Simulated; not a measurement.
# W17Se35 at 3 levels of theory: results, times and hardware

The system is a supercell of composition W17Se35 with a charge of −2 per cell. A run at the HSE06 level (52 atoms, 1×1×1 shifted k mesh) finished in 47 s, on one NVIDIA H100 GPU and 2 threads of an AMD EPYC 7R13 (Zen 3), building on an earlier run. Every run below took under a minute.

Cell: 52 atoms, edges of 9.750, 9.750 and 12.826 Å, angles of 90°, 90° and 120°, 20.31 Å³ per atom. Single points with forces, run with an electronic-structure code. Settings: a 1×1×1 shifted k mesh; no spin polarisation. Each run used one NVIDIA H100 GPU and 2 threads of an AMD EPYC 7R13 (Zen 3).

| Method | Basis | Gap (eV) | Largest force (eV/Å) | Wall time | Notes |
| --- | --- | --- | --- | --- | --- |
| PBE | PAW (an earlier set), 550 eV | 0.34 | 0.026 | 11 s |  |
| r²SCAN | PAW (an earlier set), 500 eV | 0.40 | 0.454 | 7.9 s |  |
| HSE06 | PAW (an earlier set), 420 eV | – | 0.622 | 47 s | started from an earlier run; also populations and analysis of states |

No ratio to PBE is drawn for r²SCAN or HSE06, since the runs differ in settings. At one k point in this cell, the results of HSE06 may be off.

Times are wall-clock times, each measured once on a shared host, where other jobs can slow it. Other jobs may have used the GPU too. The times of the program are those of a development build of December 2026. Gaps lie between the cell's highest filled and lowest empty level on the k mesh. The 1×1×1 mesh is coarse, and a denser one would cost more. The results hold for the settings shown, and need not be converged.
